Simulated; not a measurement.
# Timings for C5H7NO2: HF and r²SCAN

C5H7NO2 (SMILES COC1(C#N)COC1) has 15 atoms, and is taken here as neutral and with spin multiplicity 1. A run at the r²SCAN-D4/def2-SVP level (147 basis functions) finished in 4.5 s, on 2 threads of an Arm Neoverse V1. Every run below took under ten seconds.

Neighbour distances: C–O 1.40 to 1.42 Å, C–N 1.14 Å, C–C 1.45 to 1.55 Å, C–H 1.09 to 1.10 Å. Single points, run with an electronic-structure code. Each run used 2 threads of an Arm Neoverse V1.

| Method | Basis | Energy (hartree) | HOMO–LUMO gap (eV) | Wall time | Notes |
| --- | --- | --- | --- | --- | --- |
| r²SCAN-D4 | def2-SVP (147 functions) | −399.33316 | 5.72 | 4.5 s | no search from other starts |
| HF | STO-3G (47 functions) | −392.48468 | – | 0.36 s |  |

No ratio is drawn from the two times, since the runs differ in settings.

The r²SCAN-D4/def2-SVP run was launched with `dft run input.yaml --threads 2 --pin off --max-ram 5220MiB --events-out events.jsonl --progress --plain --runs-dir runs`.

Each time is the wall time of a single run on a host shared with other jobs, which makes it rough. The program was a development build of December 2026, and later builds may differ in speed. Unless noted, its times include a search for a lower state from other starts. The results hold for the settings shown, and need not be converged.
